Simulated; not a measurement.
CH5NSeSi at 8 levels of theory: results, times and hardware

CH5NSeSi (SMILES N[SiH2]C=[Se]) has 9 atoms, and is taken here as neutral and with spin multiplicity 1. A run at the CCSD(T)/def2-TZVPP level (222 basis functions) took 2.0 min, on 4 threads of an Arm Neoverse V1. Every run below took under five minutes.

Neighbour distances include: C–Se 1.76 Å, Si–N 1.70 Å, Si–C 1.87 Å, Si–H 1.49 Å. Single points, computed with an electronic-structure code. Hardware for each run: 4 threads of an Arm Neoverse V1.

Method     Basis                       Energy (hartree)  Correlation energy (hartree)  HOMO–LUMO gap (eV)  Dipole (D)  Wall time  Notes
PBE-D4     def2-TZVPP (222 functions)  −2786.33007       –                             1.41                1.17        2.7 s      also forces
r²SCAN-D4  def2-TZVPP (222 functions)  −2786.86374       –                             1.66                1.31        4.6 s      also forces
B3LYP-D4   def2-TZVPP (222 functions)  −2787.03027       –                             2.99                1.22        4.4 s      also forces
PBE0-D4    def2-TZVPP (222 functions)  −2786.44016       –                             3.39                –           3.0 s
ωB97X-V    def2-TZVPP (222 functions)  −2786.65643       –                             7.83                –           8.0 s
B2PLYP     def2-TZVPP (222 functions)  −2786.37902       –                             –                   –           6.5 s      16 frozen orbitals
MP2        def2-QZVPP (423 functions)  −2785.21740       −1.10617                      –                   –           29 s       16 frozen orbitals
CCSD(T)    def2-TZVPP (222 functions)  −2784.88463       −0.83455                      –                   –           2.0 min    16 frozen orbitals

With matching settings and hardware, r²SCAN-D4/def2-TZVPP took about 1.7 times as long as PBE-D4/def2-TZVPP, and B3LYP-D4/def2-TZVPP about 1.6 times. No ratio to PBE-D4/def2-TZVPP is drawn for the other higher levels, since the runs differ in settings.

The CCSD(T)/def2-TZVPP run was launched with:
    dft run in.yaml --threads 4 --pin off --events-out ev --progress --plain --max-ram 10444MiB

Times are wall-clock times, each measured once on a host shared with other jobs, which makes it rough. The program was a development build of December 2026, and later builds may differ in speed. Unless noted, its times include a search for a lower state from other starts. The results hold for the settings shown, and need not be converged.
